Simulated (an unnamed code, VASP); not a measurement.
What r²SCAN cost for PtHgH4

The system is a crystal of composition PtHgH4. A relaxation of cell and atoms at the r²SCAN+rVV10 level (6 atoms, 8×8×8 k mesh) finished in 83 s in the unnamed code, on 2 threads of an AMD EPYC 7R13 (Zen 3).

Starting cell: 6 atoms, space group R3m, edges of 5.049 Å, angles of 45.3°, 9.86 Å³ per atom. Relaxation of cell and atoms, computed with the unnamed code. Further output: fields on a grid. Settings: plane waves to 500 eV with PAW; an 8×8×8 k mesh; no spin polarisation. r²SCAN+rVV10 took 83 s on 2 threads of an AMD EPYC 7R13 (Zen 3). Result: relaxed volume 10.16 Å³/atom, no gap.

The cell is the same as at the start above. Single point with forces and stress, computed with VASP 6.6.1. Settings: plane waves to 500 eV with PAW (H, Hg, Pt); a 6×6×6 k mesh; no spin polarisation; PBEsol with 1 MPI rank on an AMD EPYC (Zen 5). Result: no gap, pressure 0.3 GPa, largest force 0.062 eV/Å.

The r²SCAN+rVV10 run was launched with:
    dft run input.yaml --threads 2 --pin off --max-ram 20275MiB --backend cpu --events-out ev --progress --plain --runs-dir out

Each time is the wall time of a single run on a host shared with other jobs, which makes it rough. The times of the unnamed code are those of a development build of December 2026. The results hold for the settings shown, and need not be converged.
